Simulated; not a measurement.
# Al6: results and run times by method

Al6 has 6 atoms, and is taken here as neutral and with spin multiplicity 3, which need not be its ground state. A run at the PBE0-D4/def2-TZVP level (222 basis functions) needed 36 s, on 4 threads of an Arm Neoverse V2.

Neighbour distances: Al–Al 2.60 to 2.82 Å. Single points, computed with an electronic-structure code. Settings: def2-TZVP (222 functions); unrestricted; no search from other starts. Hardware for each run: 4 threads of an Arm Neoverse V2.
- PBE-D4 (started from an earlier run): 16 s; energy −1453.80820 hartree
- r²SCAN-D4 (started from an earlier run): 44 s; energy −1454.41920 hartree
- PBE0-D4: 36 s; energy −1453.91198 hartree

No ratio to PBE-D4 is drawn for r²SCAN-D4 or PBE0-D4, because of different settings or a start from an earlier run.

The PBE0-D4 run was launched with `dft run in.yaml --threads 4 --pin off --events-out ev --progress --plain --max-ram 4787MiB`.

Times are wall-clock times, each measured once on a host shared with other jobs, which makes it rough. The program was a development build of December 2026, and later builds may differ in speed. Results belong to these settings; their convergence is not shown here.
